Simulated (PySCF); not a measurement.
# NaTiGeSi2H6OCl3F at 2 levels of theory: results, times and hardware

NaTiGeSi2H6OCl3F has 16 atoms, and is taken here with a charge of +1 and with spin multiplicity 1. An NMR calculation at the PBE0/pcSseg-1 level (286 basis functions) finished in 2.6 min in PySCF, on 1 thread of an Intel Xeon 6975P-C (Granite Rapids). Every run below took under five minutes.

Neighbour distances include: Ti–Ge 3.14 Å, Ge–Si 2.47 Å, Ti–Cl 2.18 to 2.26 Å, Ti–Si 2.91 Å. NMR calculation with field gradients, run with PySCF 2.14.0 (with in-house routines). Settings: pcSseg-1 (286 functions); density fitting. PBE0 took 2.6 min on 1 thread of an Intel Xeon 6975P-C (Granite Rapids). Result: mean H shielding 26.85 ppm, HOMO–LUMO gap 4.42 eV.

The geometry is the same as above. TDDFT calculation with polarisability, run with PySCF 2.14.0 (with in-house routines). Settings: pcseg-1 (216 functions); density fitting; continuum solvent, benzene. BLYP (6 singlets and 2 triplets; Tamm–Dancoff) took 84 s on 1 thread of an Intel Xeon 6975P-C (Granite Rapids). Result: lowest singlet excitation 2.60 eV, HOMO–LUMO gap 2.48 eV.

Each time is the wall time of a single run on a host shared with other jobs, which makes it rough. The results hold for the settings shown, and need not be converged.
